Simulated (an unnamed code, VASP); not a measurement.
# What r²SCAN cost for TaTe4I

The system is a periodic cell of composition TaTe4I. A relaxation of cell and atoms at the r²SCAN+rVV10 level (12 atoms, 4×4×4 k mesh) took 72 s in the unnamed code, on one NVIDIA H100 GPU and 2 threads of an AMD EPYC 7R13 (Zen 3).

Starting cell: 12 atoms, space group P-1, edges of 6.634, 7.752 and 8.672 Å, angles of 113.1°, 102.2° and 101.5°, 31.73 Å³ per atom. Relaxation of cell and atoms, computed with the unnamed code. Settings: plane waves to 500 eV with PAW; a 4×4×4 k mesh; no spin polarisation. r²SCAN+rVV10 took 72 s on one NVIDIA H100 GPU and 2 threads of an AMD EPYC 7R13 (Zen 3). Result: relaxed volume 32.65 Å³/atom, gap 0.50 eV.

The cell is the same as at the start above. Single point with forces and stress, computed with VASP 6.6.1. Settings: plane waves to 500 eV with PAW (I, Ta_pv, Te); a 4×4×4 k mesh; no spin polarisation; PBEsol. Result: gap 0.34 eV, pressure 0.1 GPa, largest force 0.040 eV/Å.

Each time is the wall time of a single run on a host shared with other jobs, which makes it rough. Other jobs may have used the GPU too. The times of the unnamed code are those of a development build of December 2026. Gaps are read on the k mesh, which can miss the band edges. Results belong to these settings; their convergence is not shown here.
